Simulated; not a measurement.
# LiBH4S at 2 levels of theory: results, times and hardware

LiBH4S has 7 atoms, and is taken here as neutral and with spin multiplicity 1. A run at the r²SCAN-D4/def2-SVP level (61 basis functions) finished in 1.8 s, on 1 thread of an Arm Neoverse V1. Every run below took under ten seconds.

Neighbour distances include: B–S 1.74 Å, Li–S 2.41 Å, Li–B 2.41 Å, S–H 1.33 Å. Single points, computed with an electronic-structure code. Each run used 1 thread of an Arm Neoverse V1.
- r²SCAN-D4 (def2-SVP, 61 functions; no search from other starts): 1.8 s; energy −432.71308 hartree
- HF (STO-3G, 23 functions): 0.10 s; energy −427.20945 hartree

No cost ratio is given, since the runs differ in settings.

The r²SCAN-D4/def2-SVP run was launched with `dft run input.yaml --threads 1 --pin off --max-ram 2610MiB --events-out events.jsonl --progress --plain --runs-dir runs`.

Each time is the wall time of a single run on a host shared with other jobs, which makes it rough. The program was a development build of December 2026, and later builds may differ in speed. Unless noted, its times include a search for a lower state from other starts. The results hold for the settings shown, and need not be converged.
